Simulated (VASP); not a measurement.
# What r²SCAN and PBE0 cost for CBiO2Cl

The system is a crystal of composition CBiO2Cl. A run at the PBE0 level (10 atoms, 3×3×1 k mesh) needed 19 min in VASP, with 1 MPI rank on an Intel Xeon Platinum 8259CL (Cascade Lake).

Cell: 10 atoms, space group C2/m, edges of 4.240, 4.240 and 9.565 Å, angles of 86.3°, 86.3° and 89.3°, 17.13 Å³ per atom. Single point with forces and stress, run with VASP 6.6.1. Settings: plane waves to 520 eV with PAW (Bi_d, C, Cl, O); a 3×3×1 k mesh; no spin polarisation. PBE0 (PRECFOCK = Fast) took 19 min with 1 MPI rank on an Intel Xeon Platinum 8259CL (Cascade Lake). Result: no gap, pressure −6.9 GPa, largest force 1.650 eV/Å.

The forces show that the atoms are well away from equilibrium. The time of PBE0 includes a first step with PBE, which took 66 s.

Another cell: 10 atoms, space group C2/m, edges of 4.143, 4.143 and 9.346 Å, angles of 86.3°, 86.3° and 89.3°, 15.98 Å³ per atom. Single point with forces and stress, run with VASP 6.6.1. Settings: plane waves to 520 eV with PAW (Bi_d, C, Cl, O); a 7×7×3 k mesh; no spin polarisation. r²SCAN took 14 min with 1 MPI rank on an Intel Xeon. Result: no gap, pressure 1.0 GPa, largest force 3.867 eV/Å.

The forces show that the atoms are well away from equilibrium. The time of r²SCAN includes a first step with PBE, which took 4.6 min.

Each step of the PBE0 run was launched with `mpirun -np 1 vasp_std > vasp.out`.

Times are wall-clock times, each measured once on a shared host, where other jobs can slow it. The 3×3×1 mesh is coarse, and a denser one would cost more. The results hold for the settings shown, and need not be converged.
